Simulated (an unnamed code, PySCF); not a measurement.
# What r²SCAN and CCSD(T) cost for C5H6Cl2O

C5H6Cl2O (SMILES O=C1CCC1C(Cl)Cl) has 14 atoms, and is taken here as neutral and with spin multiplicity 1. A run at the CCSD(T)/def2-SVP level (150 basis functions) finished in 48 s in the unnamed code, on 4 threads of an Arm Neoverse V1.

Neighbour distances: C–Cl 1.80 to 1.81 Å, C–O 1.20 Å, C–C 1.51 to 1.56 Å, C–H 1.10 Å. Single points, computed with the unnamed code. Each run used 4 threads of an Arm Neoverse V1.

| Method | Basis | Energy (hartree) | Correlation energy (hartree) | Wall time | Notes |
| --- | --- | --- | --- | --- | --- |
| MP2 | def2-TZVPP (354 functions) | −1188.21464 | −1.42904 | 14 s | 16 frozen orbitals |
| CCSD(T) | def2-SVP (150 functions) | −1187.39471 | −1.23016 | 48 s | 16 frozen orbitals |

No ratio is drawn from the two times, since the runs differ in settings.

Another geometry was used too. Neighbour distances: C–Cl 1.78 Å, C–O 1.19 Å, C–C 1.51 to 1.54 Å, C–H 1.09 Å. NMR calculation with fields on a grid, run with PySCF 2.14.0 (with in-house routines). Settings: pcSseg-1 (180 functions); density fitting; PBE0. Result: mean C shielding 101.7 ppm, mean H shielding 28.25 ppm, HOMO–LUMO gap 6.32 eV.

Another geometry was used too. Neighbour distances: C–Cl 1.78 Å, C–O 1.19 Å, C–C 1.51 to 1.55 Å, C–H 1.09 Å. Single point, computed with the unnamed code. Settings: def2-SVP (150 functions); no search from other starts. r²SCAN-D4 took 3.3 s on 2 threads of an Intel Xeon at 2.7 GHz. Result: energy −1189.03932 hartree, HOMO–LUMO gap 4.26 eV.

The CCSD(T)/def2-SVP run was launched with `dft run input.yaml --threads 4 --pin off --max-ram 7830MiB --events-out events.jsonl --progress --plain --runs-dir runs`.

Each time is the wall time of a single run on a host shared with other jobs, which makes it rough. The times of the unnamed code are those of a development build of December 2026. Unless noted, its times include a search for a lower state from other starts. Results belong to these settings; their convergence is not shown here.
